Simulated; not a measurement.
# RbPdI3 at 2 levels of theory: results, times and hardware

The system is a periodic cell of composition RbPdI3. A relaxation of cell and atoms at the r²SCAN+rVV10 level (10 atoms, 4×4×4 k mesh) needed 1.9 min, on 4 threads of an Arm Neoverse V1. Every run below took under five minutes.

Starting cell: 10 atoms, edges of 7.813 Å, angles of 60°, 33.73 Å³ per atom. Relaxation of cell and atoms, computed with an electronic-structure code. Settings: plane waves to 500 eV with PAW; a 4×4×4 k mesh; no spin polarisation. r²SCAN+rVV10 took 1.9 min on 4 threads of an Arm Neoverse V1. Result: relaxed volume 34.53 Å³/atom, no gap.

Starting cell: 10 atoms, space group R3c, edges of 8.688 Å, angles of 58.7°, 45.03 Å³ per atom. Relaxation of cell and atoms, computed with an electronic-structure code. Settings: plane waves to 420 eV with PAW; a 4×4×4 k mesh; no spin polarisation. PBEsol took 3.1 min on 4 threads of an Arm Neoverse V1. Result: relaxed volume 33.73 Å³/atom, no gap.

The r²SCAN+rVV10 run was launched with `dft run input.yaml --threads 4 --pin off --max-ram 4608MiB --backend cpu --events-out ev --progress --plain --runs-dir out`.

Times are wall-clock times, each measured once on a host shared with other jobs, which makes it rough. The program was a development build of December 2026, and later builds may differ in speed. The results hold for the settings shown, and need not be converged.
